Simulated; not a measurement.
# What LDA and r²SCAN cost for HfGa3

The system is a crystal of composition HfGa3. A run at the r²SCAN level (4 atoms, 12×12×12 k mesh) took 52 s, on 2 threads of an Arm Neoverse V1.

Cell: 4 atoms, space group I4/mmm, edges of 5.317 Å, angles of 137°, 137° and 62.5°, 17.30 Å³ per atom. Single points with forces, stress and populations, run with an electronic-structure code. Settings: a 12×12×12 k mesh; no spin polarisation. Each one ran with 2 threads of an Arm Neoverse V1.

| Method | Basis | Gap (eV) | Pressure (GPa) | Wall time | Notes |
| --- | --- | --- | --- | --- | --- |
| LDA | PAW, 420 eV | none | −7.9 | 17 s |  |
| PBEsol | PAW, 420 eV | none | −4.7 | 17 s |  |
| r²SCAN | PAW, 500 eV | none | −3.2 | 52 s | also fields on a grid |

No ratio to LDA is drawn for r²SCAN, since the runs differ in settings.

Starting cell: 4 atoms, space group P1, edges of 5.263 Å, angles of 137°, 137° and 62.4°, 16.74 Å³ per atom. Relaxation of the atoms, run with an electronic-structure code. Further output: field gradients. Settings: plane waves to 500 eV with PAW (an earlier set); an 8×8×8 k mesh; no spin polarisation. r²SCAN took 5.7 min on 1 thread of an AMD EPYC 9R45 (Zen 5). Result: no gap.

The r²SCAN (single point) run was launched with `dft run input.yaml --threads 2 --pin off --max-ram 2662MiB --backend cpu --events-out ev --progress --plain --runs-dir out`.

Each time is the wall time of a single run on a shared host, where other jobs can slow it. The program was a development build of December 2026, and later builds may differ in speed. The results hold for the settings shown, and need not be converged.
